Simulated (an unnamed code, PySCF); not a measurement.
GeH2Br2 at 12 levels of theory: results, times and hardware

GeH2Br2 (SMILES [Br][GeH2][Br]) has 5 atoms, and is taken here as neutral and with spin multiplicity 1. A run at the CCSD(T)/cc-pVDZ level (91 basis functions) took 35 s in the unnamed code, on 1 thread of an Arm Neoverse V1.

Neighbour distances: Ge–Br 2.30 Å, Ge–H 1.53 Å. Single points, computed with the unnamed code. Settings: cc-pVDZ (91 functions). Each one ran with 1 thread of an Arm Neoverse V1.

Method   Energy (hartree)  Correlation energy (hartree)  HOMO–LUMO gap (eV)  Wall time  Notes
PBE      −7225.41265       –                             5.08                12 s
revPBE   −7225.90142       –                             5.13                12 s
r²SCAN   −7226.46727       –                             5.64                26 s
HF       −7221.35712       –                             13.83               7.2 s
B3LYP    −7226.60837       –                             6.70                17 s
HSE06    −7225.66110       –                             6.51                17 s
ωB97M-V  −7226.10011       –                             11.44               2.0 min
B2PLYP   −7225.23449       –                             –                   23 s       27 frozen orbitals
MP2      −7221.72460       −0.36749                      –                   8.7 s      27 frozen orbitals
RPA@PBE  −7221.92614       −0.61172                      –                   19 s       27 frozen orbitals
CCSD(T)  −7221.76557       −0.40845                      –                   35 s       27 frozen orbitals

On like hardware and at like settings, B2PLYP took about 2.0 times as long as PBE, MP2 about 0.74 times and RPA@PBE about 1.6 times. A ratio under one can come from fewer iterations or a quieter host. No ratio to PBE is drawn for CCSD(T), since the runs differ in settings. MP2 gives 90 % of the correlation energy of CCSD(T).

The geometry is the same as above. Single point, run with PySCF 2.14.0. Settings: ma-def2-TZVP (168 functions). G₀W₀@r2SCAN result: HOMO–LUMO gap 10.87 eV.

The GW gap is that between quasiparticle levels.

The CCSD(T)/cc-pVDZ run was launched with:
    dft run molecule.yaml --threads 1 --pin off --max-ram 2610MiB --events-out events.jsonl --progress --plain --runs-dir runs

Times are wall-clock times, each measured once on a shared host, where other jobs can slow it. The unnamed code was a development build of December 2026, and later builds may differ in speed. Unless noted, its times include a search for a lower state from other starts. Results belong to these settings; their convergence is not shown here.
